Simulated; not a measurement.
# CH4AlBF2Mg at 2 levels of theory: results, times and hardware

CH4AlBF2Mg has 10 atoms, and is taken here as neutral and with spin multiplicity 1. A run at the r²SCAN-D4/def2-SVP level (112 basis functions) took 2.5 s, on 2 threads of an Arm Neoverse V1.

Neighbour distances include: Mg–Al 2.67 Å, Al–F 1.65 Å, Mg–F 1.71 Å, Al–C 2.12 Å. Single points, computed with an electronic-structure code. Hardware for each run: 2 threads of an Arm Neoverse V1.
- r²SCAN-D4 (def2-SVP, 112 functions; no search from other starts): 2.5 s; energy −707.12567 hartree
- HF (STO-3G, 42 functions): 0.20 s; energy −696.34165 hartree

No ratio is drawn from the two times, since the runs differ in settings.

The r²SCAN-D4/def2-SVP run was launched with `dft run input.yaml --threads 2 --pin off --max-ram 4350MiB --events-out events.jsonl --progress --plain --runs-dir runs`.

Each time is the wall time of a single run on a host shared with other jobs, which makes it rough. The program was a development build of December 2026, and later builds may differ in speed. Unless noted, its times include a search for a lower state from other starts. Results belong to these settings; their convergence is not shown here.
